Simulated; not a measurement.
# Timings for C3H7GeNSi: r²SCAN, CCSD(T) and more

C3H7GeNSi (SMILES C=[CH][GeH2][SiH2]C#N) has 13 atoms, and is taken here as neutral and with spin multiplicity 1. A run at the CCSD(T)/def2-SVP level (141 basis functions) needed 80 s, on 2 threads of an AMD EPYC (Zen 3). Every run below took under five minutes.

Neighbour distances include: Ge–Si 2.39 Å, Ge–C 1.94 Å, Si–C 1.86 Å, C–N 1.16 Å. Single points, run with an electronic-structure code. Each run used 2 threads of an AMD EPYC (Zen 3).

| Method | Basis | Energy (hartree) | Correlation energy (hartree) | Wall time | Notes |
| --- | --- | --- | --- | --- | --- |
| MP2 | def2-TZVPP (312 functions) | −2537.52131 | −1.04014 | 35 s | 18 frozen orbitals |
| CCSD(T) | def2-SVP (141 functions) | −2536.87444 | −0.95702 | 80 s | 18 frozen orbitals |

No ratio is drawn from the two times, since the runs differ in settings.

Another geometry was used too. Neighbour distances include: Ge–Si 2.35 Å, Ge–C 1.95 Å, Si–C 1.87 Å, C–N 1.15 Å. Single point, computed with an electronic-structure code. Settings: def2-SVP (141 functions); no search from other starts. r²SCAN-D4 took 6.6 s on 2 threads of an AMD EPYC (Zen 3). Result: energy −2539.11624 hartree, HOMO–LUMO gap 5.85 eV.

The CCSD(T)/def2-SVP run was launched with `dft run input.yaml --threads 2 --pin off --max-ram 5220MiB --events-out events.jsonl --progress --plain --runs-dir runs`.

Each time is the wall time of a single run on a host shared with other jobs, which makes it rough. The times of the program are those of a development build of December 2026. Unless noted, its times include a search for a lower state from other starts. Results belong to these settings; their convergence is not shown here.
